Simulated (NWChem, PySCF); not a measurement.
# AlH3SO: results and run times by method

AlH3SO has 6 atoms, and is taken here with a charge of +1 and with spin multiplicity 2. A run at the B3LYP/jorge-DZP level (78 basis functions) took 20 s in NWChem, on 1 thread of an AMD EPYC 7R43 (Zen 3).

Neighbour distances include: Al–S 2.19 Å, Al–O 1.69 Å, S–H 1.34 Å, Al–H 1.57 Å. Single point, computed with NWChem 7.3.0. Settings: jorge-DZP (78 functions); unrestricted. B3LYP took 20 s on 1 thread of an AMD EPYC 7R43 (Zen 3). Result: energy −717.42620 hartree.

The geometry is the same as above. Single point, run with PySCF 2.14.0. Settings: def2-TZVP (123 functions); unrestricted; BLYP. Result: energy −717.42771 hartree.

The B3LYP/jorge-DZP run was launched with `nwchem mymol.nw > mymol.out`.

Times are wall-clock times, each measured once on a host shared with other jobs, which makes it rough. Results belong to these settings; their convergence is not shown here.
